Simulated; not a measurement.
# Timings for ZnPHSeS: HF and r²SCAN

ZnPHSeS (SMILES [PH]1[Zn][S][Se]1) has 5 atoms, and is taken here as neutral and with spin multiplicity 1. A run at the r²SCAN-D4/def2-SVP level (104 basis functions) took 2.5 s, on 2 threads of an Arm Neoverse V1. Every run below took under ten seconds.

Neighbour distances include: Se–S 2.13 Å, P–Se 2.22 Å, Zn–S 2.56 Å, Zn–P 2.53 Å. Single points, run with an electronic-structure code. Hardware for each run: 2 threads of an Arm Neoverse V1.

| Method | Basis | Energy (hartree) | Wall time | Notes |
| --- | --- | --- | --- | --- |
| r²SCAN-D4 | def2-SVP (104 functions) | −4920.25859 | 2.5 s | no search from other starts |
| HF | STO-3G (55 functions) | −4861.53844 | 3.3 s |  |

No cost ratio is given, since the runs differ in settings.

The r²SCAN-D4/def2-SVP run was launched with `dft run input.yaml --threads 2 --pin off --max-ram 4350MiB --events-out events.jsonl --progress --plain --runs-dir runs`.

Times are wall-clock times, each measured once on a host shared with other jobs, which makes it rough. The times of the program are those of a development build of December 2026. Unless noted, its times include a search for a lower state from other starts. Results belong to these settings; their convergence is not shown here.
